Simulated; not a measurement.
# What r²SCAN and CCSD(T) cost for C6H5ClSi

C6H5ClSi (SMILES C#CC1=CC=C[SiH]1Cl) has 13 atoms, and is taken here as neutral and with spin multiplicity 1. A run at the CCSD(T)/def2-SVP level (145 basis functions) finished in 59 s, on 2 threads of an Arm Neoverse V2. Every run below took under five minutes.

Neighbour distances include: Si–Cl 2.07 Å, Si–C 1.86 to 1.89 Å, C–C 1.22 to 1.47 Å, Si–H 1.49 Å. Single points, computed with an electronic-structure code. Hardware for each run: 2 threads of an Arm Neoverse V2.

| Method | Basis | Energy (hartree) | Correlation energy (hartree) | Wall time | Notes |
| --- | --- | --- | --- | --- | --- |
| MP2 | def2-TZVPP (340 functions) | −979.84151 | −1.22407 | 23 s | 16 frozen orbitals |
| CCSD(T) | def2-SVP (145 functions) | −979.18809 | −1.08658 | 59 s | 16 frozen orbitals |

No cost ratio is given, since the runs differ in settings.

Another geometry was used too. Neighbour distances include: Si–Cl 2.02 Å, Si–C 1.89 to 1.91 Å, C–C 1.20 to 1.45 Å, Si–H 1.46 Å. Single point, run with an electronic-structure code. Settings: def2-SVP (145 functions); no search from other starts. r²SCAN-D4 took 4.2 s on 2 threads of an Arm Neoverse V2. Result: energy −980.69004 hartree, HOMO–LUMO gap 2.71 eV.

The CCSD(T)/def2-SVP run was launched with `dft run input.yaml --threads 2 --pin off --max-ram 5220MiB --events-out events.jsonl --progress --plain --runs-dir runs`.

Times are wall-clock times, each measured once on a host shared with other jobs, which makes it rough. The program was a development build of December 2026, and later builds may differ in speed. Unless noted, its times include a search for a lower state from other starts. Results belong to these settings; their convergence is not shown here.
